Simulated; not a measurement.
C5H6OSeSi at 3 levels of theory: results, times and hardware

C5H6OSeSi (SMILES O=Cc1c[se]c([SiH3])c1) has 14 atoms, and is taken here as neutral and with spin multiplicity 1. A run at the CCSD(T)/def2-SVP level (164 basis functions) needed 2.4 min, on 2 threads of an Intel Xeon at 2.7 GHz. Every run below took under five minutes.

Neighbour distances include: C–Se 1.84 to 1.88 Å, Si–C 1.87 Å, C–O 1.21 Å, C–C 1.37 to 1.47 Å. Single points, computed with an electronic-structure code. Hardware for each run: 2 threads of an Intel Xeon at 2.7 GHz.

Method   Basis                       Energy (hartree)  Correlation energy (hartree)  Wall time  Notes
MP2      def2-TZVPP (360 functions)  −2957.96621       −1.41185                      54 s       20 frozen orbitals
CCSD(T)  def2-SVP (164 functions)    −2957.10442       −1.25494                      2.4 min    20 frozen orbitals

No cost ratio is given, since the runs differ in settings.

Another geometry was used too. Neighbour distances include: C–Se 1.83 to 1.88 Å, Si–C 1.89 Å, C–O 1.21 Å, C–C 1.36 to 1.46 Å. Single point, computed with an electronic-structure code. Settings: def2-SVP (164 functions); no search from other starts. r²SCAN-D4 took 6.0 s on 2 threads of an Intel Xeon at 2.7 GHz. Result: energy −2959.62297 hartree, HOMO–LUMO gap 3.42 eV.

The CCSD(T)/def2-SVP run was launched with:
    dft run input.yaml --threads 2 --pin off --max-ram 5220MiB --events-out events.jsonl --progress --plain --runs-dir runs

Each time is the wall time of a single run on a shared host, where other jobs can slow it. The times of the program are those of a development build of December 2026. Unless noted, its times include a search for a lower state from other starts. The results hold for the settings shown, and need not be converged.
